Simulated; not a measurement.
# How long does CCSD(T) take for SiNH5F?

SiNH5F has 8 atoms, and is taken here as neutral and with spin multiplicity 2. A run at the CCSD(T)/def2-TZVPP level (174 basis functions) finished in 24 s, on 4 threads of an Intel Xeon 6975P-C (Granite Rapids).

Neighbour distances: Si–F 1.61 Å, Si–H 1.48 to 1.49 Å, N–H 1.03 Å. No bond of normal length joins SiH3F and NH2, which come within 2.71 Å. Single points, run with an electronic-structure code. Settings: unrestricted. Hardware for each run: 4 threads of an Intel Xeon 6975P-C (Granite Rapids).

| Method | Basis | Energy (hartree) | Correlation energy (hartree) | Wall time | Notes |
| --- | --- | --- | --- | --- | --- |
| LDA | def2-TZVPP (174 functions) | −444.83424 | – | 0.75 s |  |
| PBE-D4 | def2-TZVPP (174 functions) | −446.82396 | – | 1.1 s |  |
| B97M-V | def2-TZVPP (174 functions) | −447.02689 | – | 2.5 s |  |
| r²SCAN-D4 | def2-TZVPP (174 functions) | −447.04942 | – | 1.8 s |  |
| HF | STO-3G (24 functions) | −440.22495 | – | 0.10 s |  |
| B3LYP-D4 | def2-TZVPP (174 functions) | −447.18519 | – | 1.6 s |  |
| PBE0-D4 | def2-TZVPP (174 functions) | −446.86217 | – | 1.4 s |  |
| ωB97M-V | def2-TZVPP (174 functions) | −447.06607 | – | 3.1 s |  |
| PBE-QIDH | def2-TZVPP (174 functions) | −446.75839 | – | 1.8 s | 7 frozen orbitals |
| MP2 | def2-QZVPP (334 functions) | −446.45775 | −0.61850 | 7.0 s | 7 frozen orbitals |
| RPA@PBE | def2-TZVPP (174 functions) | −446.75322 | −0.97112 | 1.9 s | 7 frozen orbitals |
| CCSD(T) | def2-TZVPP (174 functions) | −446.44726 | −0.62512 | 24 s | 7 frozen orbitals |

No ratio to PBE-D4/def2-TZVPP is drawn for the higher levels, because of different settings or searches for a lower state.

The CCSD(T)/def2-TZVPP run was launched with `dft run in.yaml --threads 4 --pin off --events-out ev --progress --plain --max-ram 9574MiB`.

Times are wall-clock times, each measured once on a shared host, where other jobs can slow it. The program was a development build of December 2026, and later builds may differ in speed. Unless noted, its times include a search for a lower state from other starts. The results hold for the settings shown, and need not be converged.
